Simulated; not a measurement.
# CH3F3Ti at 3 levels of theory: results, times and hardware

CH3F3Ti has 8 atoms, and is taken here with a charge of −1 and with spin multiplicity 2. A run at the PBE0-D4/def2-TZVPD level (232 basis functions) took 16 s, on 4 threads of an Arm Neoverse V2, building on an earlier run. Every run below took under a minute.

Neighbour distances: Ti–F 1.74 Å, Ti–C 2.04 Å, C–H 1.10 Å. Single points, run with an electronic-structure code. Settings: def2-TZVPD (232 functions); unrestricted; no search from other starts; started from an earlier run. Each one ran with 4 threads of an Arm Neoverse V2.
- PBE-D4: 19 s; energy −1188.75177 hartree
- r²SCAN-D4: 43 s; energy −1189.12890 hartree
- PBE0-D4: 16 s; energy −1188.76647 hartree

No ratio to PBE-D4 is drawn for r²SCAN-D4 or PBE0-D4, because of a start from an earlier run. The highest filled level lies above zero in at least one run, where the extra charge is then held only by the finite basis.

The PBE0-D4 run was launched with `dft run in.yaml --threads 4 --pin off --events-out ev --progress --plain --max-ram 3916MiB`.

Each time is the wall time of a single run on a shared host, where other jobs can slow it. The times of the program are those of a development build of December 2026. Results belong to these settings; their convergence is not shown here.
